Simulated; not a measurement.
# The cost of calculations on Si3H3

Si3H3 (SMILES [H].[Si][SiH][SiH]) has 6 atoms, and is taken here as neutral and with spin multiplicity 2. A run at the r²SCAN-D4/def2-SVP level (69 basis functions) finished in 4.5 s, on 1 thread of an Intel Xeon Platinum 8259CL (Cascade Lake).

Neighbour distances: Si–Si 2.25 to 2.27 Å, Si–H 1.50 to 1.51 Å. No bond of normal length joins Si3H2 and H, which come within 1.96 Å. Single points, run with an electronic-structure code. Settings: unrestricted. Each run used 1 thread of an Intel Xeon Platinum 8259CL (Cascade Lake).

| Method | Basis | Energy (hartree) | Wall time | Notes |
| --- | --- | --- | --- | --- |
| r²SCAN-D4 | def2-SVP (69 functions) | −869.72892 | 4.5 s | no search from other starts |
| HF | STO-3G (30 functions) | −858.29534 | 1.7 s |  |

No cost ratio is given, since the runs differ in settings. ⟨S²⟩ of the unrestricted determinant reaches 1.06, against 0.75 for a pure spin state.

The r²SCAN-D4/def2-SVP run was launched with `dft run input.yaml --threads 1 --pin off --max-ram 2610MiB --events-out events.jsonl --progress --plain --runs-dir runs`.

Times are wall-clock times, each measured once on a host shared with other jobs, which makes it rough. The times of the program are those of a development build of December 2026. Unless noted, its times include a search for a lower state from other starts. Results belong to these settings; their convergence is not shown here.
